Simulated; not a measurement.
# PtCl4 at 7 levels of theory: results, times and hardware

PtCl4 has 5 atoms, and is taken here with a charge of −1 and with spin multiplicity 2. A run at the PBE0-D4/def2-SVPD level (143 basis functions) took 14 s, on 4 threads of an Intel Xeon 6975P-C (Granite Rapids). Every run below took under five minutes.

Neighbour distances: Pt–Cl 2.23 to 2.32 Å. Single points, run with an electronic-structure code. Settings: unrestricted; core potential. Each run used 4 threads of an Intel Xeon 6975P-C (Granite Rapids).

| Method | Basis | Energy (hartree) | Wall time | Notes |
| --- | --- | --- | --- | --- |
| LDA | def2-TZVPPD | −1954.36127 | 19 s |  |
| PBE-D4 | def2-TZVPPD | −1959.75552 | 30 s |  |
| r²SCAN-D4 | def2-TZVPPD | −1960.38486 | 74 s |  |
| B3LYP-D4 | def2-TZVPPD | −1960.54995 | 78 s |  |
| PBE0-D4 | def2-SVPD (143 functions) | −1959.20416 | 14 s |  |
| ωB97M-V | def2-TZVPPD | −1960.25091 | 2.0 min |  |
| B2PLYP | def2-TZVPPD | −1959.77748 | 57 s | 20 frozen orbitals |

No ratio to PBE-D4/def2-TZVPPD is drawn for the higher levels, because of different settings or searches for a lower state.

The PBE0-D4/def2-SVPD run was launched with `dft run input.yaml --threads 4 --pin off --max-ram 10240MiB --backend cpu --events-out ev --progress --plain --runs-dir out`.

Each time is the wall time of a single run on a shared host, where other jobs can slow it. The times of the program are those of a development build of December 2026. Unless noted, its times include a search for a lower state from other starts. The results hold for the settings shown, and need not be converged.
